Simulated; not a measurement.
CuSi6 at 10 levels of theory: results, times and hardware

CuSi6 has 7 atoms, and is taken here with a charge of +1 and with spin multiplicity 1. A run at the CCSD(T)/def2-SVP level (139 basis functions) took 11 s, on 4 threads of an Arm Neoverse V2, building on an earlier run. Every run below took under a minute.

Neighbour distances: Cu–Si 2.33 to 2.61 Å, Si–Si 2.36 to 2.59 Å. Single points, computed with an electronic-structure code. Settings: no search from other starts. Each one ran with 4 threads of an Arm Neoverse V2.

Method     Basis                      Energy (hartree)  Correlation energy (hartree)  HOMO–LUMO gap (eV)  Wall time  Notes
PBE-D4     def2-TZVP (267 functions)  −3376.22418       –                             1.63                5.5 s      started from an earlier run
B97M-V     def2-TZVP (267 functions)  −3376.52613       –                             1.96                19 s       started from an earlier run
r²SCAN-D4  def2-TZVP (267 functions)  −3377.12801       –                             1.79                15 s       started from an earlier run
HF         STO-3G (72 functions)      −3333.63234       –                             5.49                2.1 s
HSE06-D4   def2-TZVP (267 functions)  −3376.30257       –                             2.40                10 s       started from an earlier run
PBE0-D4    def2-TZVP (267 functions)  −3376.34214       –                             3.12                16 s       started from an earlier run; also forces
ωB97M-V    def2-TZVP (267 functions)  −3377.08119       –                             6.64                27 s       started from an earlier run
MP2        def2-TZVP (267 functions)  −3373.37691       −1.13746                      –                   10 s       39 frozen orbitals; started from an earlier run
RPA@PBE    def2-TZVP (267 functions)  −3373.75212       −1.63774                      –                   12 s       39 frozen orbitals; started from an earlier run
CCSD(T)    def2-SVP (139 functions)   −3372.33733       −0.93177                      –                   11 s       39 frozen orbitals; started from an earlier run

No ratio to PBE-D4/def2-TZVP is drawn for the higher levels, because of different settings or a start from an earlier run.

The CCSD(T)/def2-SVP run was launched with:
    dft run in.yaml --threads 4 --pin off --events-out ev --progress --plain --max-ram 4787MiB

Times are wall-clock times, each measured once on a shared host, where other jobs can slow it. The times of the program are those of a development build of December 2026. The results hold for the settings shown, and need not be converged.
